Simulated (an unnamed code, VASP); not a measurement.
# What r²SCAN cost for PrNiO2

The system is a crystal of composition PrNiO2. A run at the r²SCAN level (4 atoms, 10×10×12 k mesh) finished in 44 s in the unnamed code, on 4 threads of an Intel Xeon Platinum 8488C (Sapphire Rapids).

Starting cell: 4 atoms, space group P4/mmm, edges of 3.940, 3.940 and 3.284 Å, angles of 90°, 12.75 Å³ per atom. Relaxation of cell and atoms, run with VASP 6.6.1. Further output: populations. Settings: plane waves to 600 eV with PAW (Ni, O, Pr); a 10×10×12 k mesh; spin-polarised; PBE. Result: relaxed volume 12.50 Å³/atom, no gap, net moment 1.90 μB.

Another cell: 4 atoms, space group P4/mmm, edges of 3.912, 3.912 and 3.270 Å, angles of 90°, 12.51 Å³ per atom. Single point with forces and stress, run with the unnamed code. Settings: plane waves to 500 eV with PAW; a 10×10×12 k mesh; no spin polarisation. r²SCAN took 44 s on 4 threads of an Intel Xeon Platinum 8488C (Sapphire Rapids). Result: no gap, pressure −6.6 GPa.

The r²SCAN run was launched with `dft run input.yaml --threads 4 --pin off --max-ram 10240MiB --backend cpu --events-out ev --progress --plain --runs-dir out`.

Each time is the wall time of a single run on a host shared with other jobs, which makes it rough. The times of the unnamed code are those of a development build of December 2026. Some runs may not have reached the lowest state. The results hold for the settings shown, and need not be converged.
